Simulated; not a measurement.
# Timings for BSiH2ClF: PBE, CCSD(T) and more

BSiH2ClF has 6 atoms, and is taken here with a charge of +1 and with spin multiplicity 1. A run at the CCSD(T)/def2-TZVPP level (174 basis functions) took 53 s, on 2 threads of an Arm Neoverse N1. Every run below took under a minute.

Neighbour distances include: Si–Cl 1.97 Å, B–Si 2.09 Å, B–F 1.29 Å, Si–H 1.48 Å. Single points, run with an electronic-structure code. Settings: def2-TZVPP (174 functions). Each one ran with 2 threads of an Arm Neoverse N1.
- PBE-D4: 2.9 s; energy −874.94467 hartree
- r²SCAN-D4: 6.5 s; energy −875.29780 hartree
- B3LYP-D4: 4.3 s; energy −875.46255 hartree
- PBE0-D4: 3.8 s; energy −875.01195 hartree, HOMO–LUMO gap 5.22 eV
- ωB97M-V: 13 s; energy −875.33613 hartree
- CCSD(T) (12 frozen orbitals): 53 s; energy −874.26100 hartree, correlation energy −0.67969 hartree

With matching settings and hardware, r²SCAN-D4 took about 2.3 times as long as PBE-D4, ωB97M-V about 4.5 times and CCSD(T) about 18 times.

The CCSD(T) run was launched with `dft run in.yaml --threads 2 --pin off --events-out ev --progress --plain --max-ram 4352MiB`.

Each time is the wall time of a single run on a host shared with other jobs, which makes it rough. The times of the program are those of a development build of December 2026. Unless noted, its times include a search for a lower state from other starts. The results hold for the settings shown, and need not be converged.
